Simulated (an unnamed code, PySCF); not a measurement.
# What PBE and CCSD(T) cost for BHOBrF

BHOBrF has 5 atoms, and is taken here as neutral and with spin multiplicity 1. A run at the CCSD(T)/def2-TZVPP level (155 basis functions) finished in 43 s in the unnamed code, on 2 threads of an Arm Neoverse V2.

Neighbour distances: B–Br 1.93 Å, B–F 1.31 Å, B–O 1.34 Å, O–H 0.96 Å. Single points, computed with the unnamed code. Hardware for each run: 2 threads of an Arm Neoverse V2.

| Method | Basis | Energy (hartree) | Correlation energy (hartree) | HOMO–LUMO gap (eV) | Wall time | Notes |
| --- | --- | --- | --- | --- | --- | --- |
| LDA | def2-TZVPP (155 functions) | −2769.91768 | – | – | 0.91 s |  |
| PBE-D4 | def2-TZVPP (155 functions) | −2774.32180 | – | – | 1.6 s |  |
| B97M-V | def2-TZVPP (155 functions) | −2774.40909 | – | – | 6.5 s |  |
| r²SCAN-D4 | def2-TZVPP (155 functions) | −2774.81320 | – | – | 3.3 s |  |
| B3LYP-D4 | def2-TZVPP (155 functions) | −2774.95614 | – | – | 2.1 s |  |
| PBE0-D4 | def2-TZVPP (155 functions) | −2774.41489 | – | 9.06 | 2.1 s |  |
| ωB97M-V | def2-TZVPP (155 functions) | −2774.72419 | – | – | 6.5 s |  |
| B2PLYP | def2-TZVPP (155 functions) | −2774.41499 | – | – | 3.8 s | 12 frozen orbitals |
| MP2 | def2-QZVPP (290 functions) | −2773.51811 | −1.22306 | – | 11 s | 12 frozen orbitals |
| RPA@PBE | def2-TZVPP (155 functions) | −2773.46775 | −1.28031 | – | 3.3 s | 12 frozen orbitals |
| CCSD(T) | def2-TZVPP (155 functions) | −2773.12862 | −0.89201 | – | 43 s | 12 frozen orbitals |

At the same numerical settings on the same kind of machine, B2PLYP/def2-TZVPP took about 2.4 times as long as PBE-D4/def2-TZVPP, RPA@PBE/def2-TZVPP about 2.1 times and CCSD(T)/def2-TZVPP about 27 times. No ratio to PBE-D4/def2-TZVPP is drawn for MP2/def2-QZVPP, since the runs differ in settings.

Another geometry was used too. Neighbour distances: B–Br 1.94 Å, B–F 1.30 Å, B–O 1.33 Å, O–H 0.95 Å. Single points, run with PySCF 2.14.0. Hardware for each run: 1 thread of an Intel Xeon at 2.5 GHz (Skylake/Cascade Lake).

| Method | Basis | Energy (hartree) | Correlation energy (hartree) | HOMO–LUMO gap (eV) |
| --- | --- | --- | --- | --- |
| G₀W₀@B3LYP5 | 6-31G (56 functions) | – | – | 13.93 |
| CCSD(T) | DZVP (71 functions) | −2772.17786 | −0.57276 | – |

The GW gap is that between quasiparticle levels.

The CCSD(T)/def2-TZVPP run was launched with `dft run in.yaml --threads 2 --pin off --events-out ev --progress --plain --max-ram 4352MiB`.

Times are wall-clock times, each measured once on a host shared with other jobs, which makes it rough. The times of the unnamed code are those of a development build of December 2026. Unless noted, its times include a search for a lower state from other starts. The results hold for the settings shown, and need not be converged.
